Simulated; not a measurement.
What r²SCAN and CCSD(T) cost for C5H8FNO

C5H8FNO (SMILES OC1=NCCCC1F) has 16 atoms, and is taken here as neutral and with spin multiplicity 1. A run at the CCSD(T)/def2-SVP level (152 basis functions) needed 2.6 min, on 2 threads of an Intel Xeon at 2.5 GHz (Skylake/Cascade Lake).

Neighbour distances include: C–F 1.38 Å, C–O 1.34 Å, C–N 1.26 to 1.44 Å, C–C 1.51 to 1.52 Å. Single points, computed with an electronic-structure code. Each run used 2 threads of an Intel Xeon at 2.5 GHz (Skylake/Cascade Lake).

Method   Basis                       Energy (hartree)  Correlation energy (hartree)  Wall time  Notes
MP2      def2-TZVPP (360 functions)  −424.42378        −1.51001                      55 s       8 frozen orbitals
CCSD(T)  def2-SVP (152 functions)    −423.72599        −1.30511                      2.6 min    8 frozen orbitals

No ratio is drawn from the two times, since the runs differ in settings.

Another geometry was used too. Neighbour distances include: C–F 1.38 Å, C–O 1.34 Å, C–N 1.26 to 1.44 Å, C–C 1.52 to 1.53 Å. Single point, run with an electronic-structure code. Settings: def2-SVP (152 functions); no search from other starts. r²SCAN-D4 took 6.6 s on 2 threads of an Intel Xeon at 2.5 GHz (Skylake/Cascade Lake). Result: energy −424.61935 hartree, HOMO–LUMO gap 5.50 eV.

The CCSD(T)/def2-SVP run was launched with:
    dft run input.yaml --threads 2 --pin off --max-ram 5220MiB --events-out events.jsonl --progress --plain --runs-dir runs

Each time is the wall time of a single run on a host shared with other jobs, which makes it rough. The times of the program are those of a development build of December 2026. Unless noted, its times include a search for a lower state from other starts. The results hold for the settings shown, and need not be converged.
